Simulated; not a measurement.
# How long does CCSD(T) take for C3H2Se?

C3H2Se has 6 atoms, and is taken here as neutral and with spin multiplicity 1. A run at the CCSD(T)/def2-TZVPP level (169 basis functions) finished in 71 s, on 2 threads of an Arm Neoverse V1. Every run below took under five minutes.

Neighbour distances: C–Se 1.75 to 1.89 Å, C–C 1.20 Å, Se–H 1.51 Å, C–H 1.07 Å. Single points, run with an electronic-structure code. Settings: def2-TZVPP (169 functions). Hardware for each run: 2 threads of an Arm Neoverse V1.
- PBE-D4: 1.9 s; energy −2516.28890 hartree
- r²SCAN-D4: 4.0 s; energy −2516.70539 hartree
- B3LYP-D4: 3.0 s; energy −2516.83247 hartree
- PBE0-D4: 2.6 s; energy −2516.35663 hartree, HOMO–LUMO gap 3.08 eV
- ωB97M-V: 11 s; energy −2516.60333 hartree
- CCSD(T) (12 frozen orbitals): 71 s; energy −2515.10131 hartree, correlation energy −0.78449 hartree

With matching settings and hardware, r²SCAN-D4 took about 2.1 times as long as PBE-D4, ωB97M-V about 5.5 times and CCSD(T) about 37 times.

The CCSD(T) run was launched with `dft run in.yaml --threads 2 --pin off --events-out ev --progress --plain --max-ram 4352MiB`.

Times are wall-clock times, each measured once on a shared host, where other jobs can slow it. The program was a development build of December 2026, and later builds may differ in speed. Unless noted, its times include a search for a lower state from other starts. Results belong to these settings; their convergence is not shown here.
